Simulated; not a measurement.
How long does r²SCAN take for Mg2O3?

The system is a crystal of composition Mg2O3. A run at the r²SCAN level (10 atoms, 8×4×4 k mesh) needed 2.8 min, on 1 thread of an Intel Xeon 6975P-C (Granite Rapids). Every run below took under five minutes.

Cell: 10 atoms, space group P2_1, edges of 3.065, 6.243 and 5.472 Å, angles of 90°, 103.4° and 90°, 10.19 Å³ per atom. Single points, run with an electronic-structure code. Settings: an 8×4×4 k mesh; no spin polarisation. Hardware for each run: 1 thread of an Intel Xeon 6975P-C (Granite Rapids).

Method  Basis        Gap (eV)  Pressure (GPa)  Largest force (eV/Å)  Wall time  Notes
PBE     PAW, 420 eV  2.96      –               –                     14 s       started from an earlier run; also analysis of states
r²SCAN  PAW, 500 eV  3.54      −4.9            0.251                 2.8 min    also forces, stress, bands on a path, DOS, Bader charges, populations and fields on a grid

No cost ratio is given, since the runs differ in settings.

The r²SCAN run was launched with:
    dft run input.yaml --threads 1 --pin off --max-ram 2560MiB --backend cpu --events-out ev --progress --plain --runs-dir out

Each time is the wall time of a single run on a host shared with other jobs, which makes it rough. The program was a development build of December 2026, and later builds may differ in speed. Gaps are read on the k mesh, which can miss the band edges. Results belong to these settings; their convergence is not shown here.
